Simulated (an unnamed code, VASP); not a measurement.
# Si3P4: results and run times by method

The system is a crystal of composition Si3P4. A run at the r²SCAN level (14 atoms, 6×6×6 k mesh) finished in 90 s in the unnamed code, on 1 thread of an Intel Xeon Platinum 8488C (Sapphire Rapids).

Starting cell: 14 atoms, space group Pmn2_1, edges of 6.920, 6.010 and 5.750 Å, angles of 90°, 17.08 Å³ per atom. Relaxation of cell and atoms, computed with VASP 6.6.1. Settings: plane waves to 520 eV with PAW (P, Si); a 2×3×3 k mesh; no spin polarisation; PBE. Result: relaxed volume 19.47 Å³/atom, gap 0.71 eV.

Another cell: 14 atoms, space group Pmn2_1, edges of 7.211, 6.274 and 5.993 Å, angles of 90°, 19.37 Å³ per atom. Single point with forces and stress, computed with the unnamed code. Settings: plane waves to 500 eV with PAW; a 6×6×6 k mesh; no spin polarisation. r²SCAN took 90 s on 1 thread of an Intel Xeon Platinum 8488C (Sapphire Rapids). Result: gap 0.65 eV, pressure −1.5 GPa, largest force 0.282 eV/Å.

The r²SCAN run was launched with `dft run input.yaml --threads 1 --pin off --max-ram 2560MiB --backend cpu --events-out ev --progress --plain --runs-dir out`.

Each time is the wall time of a single run on a host shared with other jobs, which makes it rough. The unnamed code was a development build of December 2026, and later builds may differ in speed. Gaps are read on the k mesh, which can miss the band edges. Results belong to these settings; their convergence is not shown here.
